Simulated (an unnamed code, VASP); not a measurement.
# The cost of calculations on CuCdCl3

The system is a crystal of composition CuCdCl3. A relaxation of cell and atoms at the r²SCAN+rVV10 level (10 atoms, 6×6×6 k mesh) took 95 s in the unnamed code, on 4 threads of an Arm Neoverse V1.

Starting cell: 10 atoms, space group P6_3/mmc, edges of 7.037, 7.037 and 4.515 Å, angles of 90°, 90° and 120°, 19.36 Å³ per atom. Relaxation of cell and atoms, computed with the unnamed code. Settings: plane waves to 500 eV with PAW; a 6×6×6 k mesh; no spin polarisation. r²SCAN+rVV10 took 95 s on 4 threads of an Arm Neoverse V1. Result: relaxed volume 19.68 Å³/atom, gap 0.06 eV.

The cell is the same as at the start above. Single point with forces and stress, computed with VASP 6.6.1. Settings: plane waves to 600 eV with PAW (Cd, Cl, Cu); a 6×6×6 k mesh; no spin polarisation; PBEsol. Result: no gap, pressure 0.2 GPa, largest force 0.008 eV/Å.

The r²SCAN+rVV10 run was launched with `dft run input.yaml --threads 4 --pin off --max-ram 4608MiB --backend cpu --events-out ev --progress --plain --runs-dir out`.

Each time is the wall time of a single run on a shared host, where other jobs can slow it. The unnamed code was a development build of December 2026, and later builds may differ in speed. Gaps are read on the k mesh, which can miss the band edges. Results belong to these settings; their convergence is not shown here.
